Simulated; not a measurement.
# Timings for C3H7AlSi: PBE, CCSD(T) and more

C3H7AlSi (SMILES C=C=[C]([AlH2])[SiH3]) has 12 atoms, and is taken here as neutral and with spin multiplicity 1. A run at the CCSD(T)/def2-TZVPP level (275 basis functions) took 2.2 min, on 4 threads of an Arm Neoverse V2. Every run below took under five minutes.

Neighbour distances include: Si–C 1.86 Å, Al–C 1.94 Å, C–C 1.30 Å, Si–H 1.49 Å. Single points, run with an electronic-structure code. Each run used 4 threads of an Arm Neoverse V2.

| Method | Basis | Energy (hartree) | Correlation energy (hartree) | HOMO–LUMO gap (eV) | Dipole (D) | Wall time | Notes |
| --- | --- | --- | --- | --- | --- | --- | --- |
| PBE-D4 | def2-TZVPP (275 functions) | −649.99572 | – | 3.35 | 0.56 | 2.5 s | also forces |
| r²SCAN-D4 | def2-TZVPP (275 functions) | −650.31638 | – | 3.79 | 0.56 | 4.7 s | also forces |
| PBE0-D4 | def2-TZVPP (275 functions) | −650.06121 | – | 5.22 | – | 3.1 s |  |
| ωB97M-V | def2-TZVPP (275 functions) | −650.33987 | – | 8.99 | 0.53 | 12 s | also forces |
| ωB97X-V | def2-TZVPP (275 functions) | −650.31991 | – | 9.35 | – | 8.5 s |  |
| B2PLYP | def2-TZVPP (275 functions) | −650.09462 | – | – | – | 5.5 s | 13 frozen orbitals |
| MP2 | def2-QZVPP (521 functions) | −649.27173 | −0.71872 | – | – | 25 s | 13 frozen orbitals |
| CCSD(T) | def2-TZVPP (275 functions) | −649.29197 | −0.76019 | – | – | 2.2 min | 13 frozen orbitals |

At the same numerical settings on the same kind of machine, r²SCAN-D4/def2-TZVPP took about 1.9 times as long as PBE-D4/def2-TZVPP, and ωB97M-V/def2-TZVPP about 4.6 times. No ratio to PBE-D4/def2-TZVPP is drawn for the other higher levels, since the runs differ in settings.

The CCSD(T)/def2-TZVPP run was launched with `dft run in.yaml --threads 4 --pin off --events-out ev --progress --plain --max-ram 10444MiB`.

Times are wall-clock times, each measured once on a host shared with other jobs, which makes it rough. The times of the program are those of a development build of December 2026. Unless noted, its times include a search for a lower state from other starts. The results hold for the settings shown, and need not be converged.
